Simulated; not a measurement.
CH6FNO2Si: results and run times by method

CH6FNO2Si (SMILES NC(O)(F)[SiH2]O) has 12 atoms, and is taken here as neutral and with spin multiplicity 1. A run at the CCSD(T)/def2-TZVPP level (281 basis functions) took 7.6 min, on 4 threads of an Intel Xeon at 2.5 GHz.

Neighbour distances include: Si–O 1.65 Å, Si–C 1.91 Å, C–F 1.40 Å, C–O 1.39 Å. Single points, run with an electronic-structure code. Each run used 4 threads of an Intel Xeon at 2.5 GHz.

Method     Basis                       Energy (hartree)  Correlation energy (hartree)  HOMO–LUMO gap (eV)  Dipole (D)  Wall time  Notes
PBE-D4     def2-TZVPP (281 functions)  −635.95086        –                             5.17                1.17        6.0 s      also forces
r²SCAN-D4  def2-TZVPP (281 functions)  −636.27230        –                             5.98                1.24        9.5 s      also forces
B3LYP-D4   def2-TZVPP (281 functions)  −636.50043        –                             7.03                1.30        13 s       also forces
PBE0-D4    def2-TZVPP (281 functions)  −635.98279        –                             7.55                –           8.0 s
ωB97X-V    def2-TZVPP (281 functions)  −636.30565        –                             11.98               –           17 s
B2PLYP     def2-TZVPP (281 functions)  −636.11527        –                             –                   –           14 s       10 frozen orbitals
MP2        def2-QZVPP (535 functions)  −635.47383        −1.33049                      –                   –           59 s       10 frozen orbitals
CCSD(T)    def2-TZVPP (281 functions)  −635.42422        −1.30590                      –                   –           7.6 min    10 frozen orbitals

At the same numerical settings on the same kind of machine, r²SCAN-D4/def2-TZVPP took about 1.6 times as long as PBE-D4/def2-TZVPP, and B3LYP-D4/def2-TZVPP about 2.1 times. No ratio to PBE-D4/def2-TZVPP is drawn for the other higher levels, since the runs differ in settings.

The CCSD(T)/def2-TZVPP run was launched with:
    dft run in.yaml --threads 4 --pin off --events-out ev --progress --plain --max-ram 10444MiB

Times are wall-clock times, each measured once on a host shared with other jobs, which makes it rough. The times of the program are those of a development build of December 2026. Unless noted, its times include a search for a lower state from other starts. The results hold for the settings shown, and need not be converged.
